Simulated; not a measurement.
CH7ClOSiSn at 8 levels of theory: results, times and hardware

CH7ClOSiSn has 12 atoms, and is taken here with a charge of +1 and with spin multiplicity 2. A run at the CCSD(T)/def2-TZVPP level (294 basis functions) finished in 57 s, on one NVIDIA H100 GPU and 2 threads of an AMD EPYC 7R13 (Zen 3). Every run below took under five minutes.

Neighbour distances include: Sn–Cl 2.33 Å, Sn–O 1.95 Å, Sn–C 2.11 Å, Si–O 1.63 Å. Single points, computed with an electronic-structure code. Settings: unrestricted; core potential. Each one ran with one NVIDIA H100 GPU and 2 threads of an AMD EPYC 7R13 (Zen 3).

Method     Basis                       Energy (hartree)  Correlation energy (hartree)  Wall time  Notes
PBE-D4     def2-TZVPP (294 functions)  −1080.87662       –                             20 s
r²SCAN-D4  def2-TZVPP (294 functions)  −1081.31538       –                             23 s
B3LYP-D4   def2-TZVPP (294 functions)  −1081.47369       –                             16 s
PBE0-D4    def2-TZVPP (294 functions)  −1080.94350       –                             19 s
ωB97M-V    def2-TZVPP (294 functions)  −1081.17562       –                             17 s
B2PLYP     def2-TZVPP (294 functions)  −1080.77862       –                             13 s       16 frozen orbitals
MP2        def2-QZVPP (546 functions)  −1079.71657       −1.26304                      60 s       16 frozen orbitals
CCSD(T)    def2-TZVPP (294 functions)  −1079.52743       −1.10485                      57 s       16 frozen orbitals

No ratio to PBE-D4/def2-TZVPP is drawn for the higher levels, because of different settings or searches for a lower state. The T1 diagnostic reaches 0.047, so coupled cluster is less dependable here than usual. A busy host probably lengthened several of these runs.

The CCSD(T)/def2-TZVPP run was launched with:
    dft run in.yaml --threads 2 --pin off --events-out ev --progress --plain --max-ram 32768MiB --backend cuda --devices 0, --max-vram 18GiB

Each time is the wall time of a single run on a shared host, where other jobs can slow it. Other jobs may have used the GPU too. The program was a development build of December 2026, and later builds may differ in speed. Unless noted, its times include a search for a lower state from other starts. The results hold for the settings shown, and need not be converged.
